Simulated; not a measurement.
# Timings for C5H5NO2Si: r²SCAN, CCSD(T) and more

C5H5NO2Si (SMILES N#CC1=C[SiH2]OC(=O)C1) has 14 atoms, and is taken here as neutral and with spin multiplicity 1. A run at the CCSD(T)/def2-SVP level (155 basis functions) needed 40 s, on 4 threads of an Arm Neoverse V2.

Neighbour distances include: Si–O 1.69 Å, Si–C 1.85 Å, C–O 1.19 to 1.34 Å, C–N 1.16 Å. Single points, run with an electronic-structure code. Each run used 4 threads of an Arm Neoverse V2.
- MP2 (def2-TZVPP, 360 functions; 13 frozen orbitals): 11 s; energy −687.09107 hartree, correlation energy −1.52942 hartree
- CCSD(T) (def2-SVP, 155 functions; 13 frozen orbitals): 40 s; energy −686.32796 hartree, correlation energy −1.33564 hartree

No ratio is drawn from the two times, since the runs differ in settings.

Another geometry was used too. Neighbour distances include: Si–O 1.64 Å, Si–C 1.87 Å, C–O 1.20 to 1.33 Å, C–N 1.15 Å. Single point, run with an electronic-structure code. Settings: def2-SVP (155 functions); no search from other starts. r²SCAN-D4 took 2.1 s on 4 threads of an Arm Neoverse V2. Result: energy −687.61291 hartree.

The CCSD(T)/def2-SVP run was launched with `dft run input.yaml --threads 4 --pin off --max-ram 7830MiB --events-out events.jsonl --progress --plain --runs-dir runs`.

Times are wall-clock times, each measured once on a host shared with other jobs, which makes it rough. The program was a development build of December 2026, and later builds may differ in speed. Unless noted, its times include a search for a lower state from other starts. The results hold for the settings shown, and need not be converged.
